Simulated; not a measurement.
# The cost of calculations on GeH2SO

GeH2SO has 5 atoms, and is taken here with a charge of −1 and with spin multiplicity 2. A run at the r²SCAN-D4/def2-SVPD level (104 basis functions) needed 2.8 s, on 2 threads of an Intel Xeon Platinum 8259CL (Cascade Lake). Every run below took under ten seconds.

Neighbour distances: Ge–S 2.49 Å, Ge–O 1.63 Å, S–H 1.32 Å. No bond of normal length joins GeHSO and H, which come within 1.97 Å. Single points, run with an electronic-structure code. Settings: unrestricted. Hardware for each run: 2 threads of an Intel Xeon Platinum 8259CL (Cascade Lake).
- r²SCAN-D4 (def2-SVPD, 104 functions; no search from other starts): 2.8 s; energy −2551.15358 hartree
- HF (STO-3G, 34 functions): 0.69 s; energy −2519.69935 hartree

No ratio is drawn from the two times, since the runs differ in settings. ⟨S²⟩ of the unrestricted determinant reaches 0.91, against 0.75 for a pure spin state.

The r²SCAN-D4/def2-SVPD run was launched with `dft run input.yaml --threads 2 --pin off --max-ram 4350MiB --events-out events.jsonl --progress --plain --runs-dir runs`.

Times are wall-clock times, each measured once on a host shared with other jobs, which makes it rough. The times of the program are those of a development build of December 2026. Unless noted, its times include a search for a lower state from other starts. The results hold for the settings shown, and need not be converged.
